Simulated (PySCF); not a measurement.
# C3H5O2 at 2 levels of theory: results, times and hardware

C3H5O2 (SMILES [O-]C1CCO1) has 10 atoms, and is taken here with a charge of −1 and with spin multiplicity 1. A run at the ωB97X-D3(BJ)/ma-def2-TZVP level (205 basis functions) finished in 7.8 s in PySCF, on 1 thread of an Arm Neoverse V2. Every run below took under a minute.

Neighbour distances: C–O 1.26 to 1.65 Å, C–C 1.52 to 1.56 Å, C–H 1.10 to 1.14 Å. Single points, run with PySCF 2.14.0 (with in-house routines). Settings: ma-def2-TZVP (205 functions); density fitting. Each one ran with 1 thread of an Arm Neoverse V2.

| Method | Energy (hartree) | HOMO–LUMO gap (eV) | Wall time |
| --- | --- | --- | --- |
| BLYP-D3(BJ) | −267.80494 | 2.27 | 16 s |
| ωB97X-D3(BJ) | −267.94603 | 7.47 | 7.8 s |

On like hardware and at like settings, ωB97X-D3(BJ) took about 0.50 times as long as BLYP-D3(BJ). A ratio under one can come from fewer iterations or a quieter host. The highest filled level lies above zero in at least one run, where the extra charge is then held only by the finite basis.

Times are wall-clock times, each measured once on a shared host, where other jobs can slow it. Results belong to these settings; their convergence is not shown here.
